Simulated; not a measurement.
# Timings for CH7AlCaGe: HF and r²SCAN

CH7AlCaGe has 11 atoms, and is taken here as neutral and with spin multiplicity 1. A run at the r²SCAN-D4/def2-SVP level (123 basis functions) needed 3.3 s, on 2 threads of an Arm Neoverse V2.

Neighbour distances include: Ca–Ge 2.74 Å, Al–Ge 2.47 Å, Ge–C 2.32 Å, Ca–Al 3.00 Å. Single points, computed with an electronic-structure code. Hardware for each run: 2 threads of an Arm Neoverse V2.
- r²SCAN-D4 (def2-SVP, 123 functions; no search from other starts): 3.3 s; energy −3038.70354 hartree
- HF (STO-3G, 52 functions): 0.28 s; energy −3002.01711 hartree

No ratio is drawn from the two times, since the runs differ in settings.

The r²SCAN-D4/def2-SVP run was launched with `dft run input.yaml --threads 2 --pin off --max-ram 4350MiB --events-out events.jsonl --progress --plain --runs-dir runs`.

Times are wall-clock times, each measured once on a shared host, where other jobs can slow it. The times of the program are those of a development build of December 2026. Unless noted, its times include a search for a lower state from other starts. The results hold for the settings shown, and need not be converged.
